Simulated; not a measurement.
# What r²SCAN and CCSD(T) cost for C4H5BN2

C4H5BN2 (SMILES Bc1ccncn1) has 12 atoms, and is taken here as neutral and with spin multiplicity 1. A run at the CCSD(T)/def2-SVP level (123 basis functions) needed 60 s, on 2 threads of an AMD EPYC (Zen 3). Every run below took under five minutes.

Neighbour distances include: C–N 1.32 to 1.35 Å, C–C 1.40 Å, B–C 1.56 Å, C–H 1.09 to 1.10 Å. Single points, run with an electronic-structure code. Hardware for each run: 2 threads of an AMD EPYC (Zen 3).
- MP2 (def2-TZVPP, 287 functions; 7 frozen orbitals): 28 s; energy −289.14720 hartree, correlation energy −1.10495 hartree
- CCSD(T) (def2-SVP, 123 functions; 7 frozen orbitals): 60 s; energy −288.70609 hartree, correlation energy −0.98628 hartree

No ratio is drawn from the two times, since the runs differ in settings.

Another geometry was used too. Neighbour distances include: C–N 1.31 to 1.34 Å, C–C 1.39 to 1.40 Å, B–C 1.56 Å, C–H 1.08 Å. Single point, computed with an electronic-structure code. Settings: def2-SVP (123 functions); no search from other starts. r²SCAN-D4 took 4.8 s on 2 threads of an AMD EPYC (Zen 3). Result: energy −289.36028 hartree, HOMO–LUMO gap 2.51 eV.

The CCSD(T)/def2-SVP run was launched with `dft run input.yaml --threads 2 --pin off --max-ram 5220MiB --events-out events.jsonl --progress --plain --runs-dir runs`.

Times are wall-clock times, each measured once on a shared host, where other jobs can slow it. The times of the program are those of a development build of December 2026. Unless noted, its times include a search for a lower state from other starts. Results belong to these settings; their convergence is not shown here.
